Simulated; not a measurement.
What PBE and HSE06 cost for MgI2

The system is a periodic cell of composition MgI2. A run at the HSE06 level (6 atoms, 4×4×1 k mesh) needed 7.0 min, on 4 threads of an Arm Neoverse V1.

Cell: 6 atoms, space group P-1, edges of 4.399, 4.401 and 16.112 Å, angles of 95.7°, 94° and 90°, 51.60 Å³ per atom. Single points with forces and stress, computed with an electronic-structure code. Settings: plane waves to 420 eV with PAW; a 4×4×1 k mesh; no spin polarisation. Each one ran with 4 threads of an Arm Neoverse V1.

Method  Gap (eV)  Pressure (GPa)  Largest force (eV/Å)  Wall time  Notes
PBE     3.33      0.0             0.006                 2.5 s
HSE06   4.36      −0.4            0.126                 7.0 min    also bands on a path, DOS and populations

No cost ratio is given, since the runs differ in settings. The gap is 1.03 eV wider with HSE06 than with PBE.

The HSE06 run was launched with:
    dft run input.yaml --threads 4 --pin off --max-ram 8192MiB --backend cpu --events-out ev --progress --plain --runs-dir out

Each time is the wall time of a single run on a host shared with other jobs, which makes it rough. The program was a development build of December 2026, and later builds may differ in speed. Gaps are read on the k mesh, which can miss the band edges. Results belong to these settings; their convergence is not shown here.
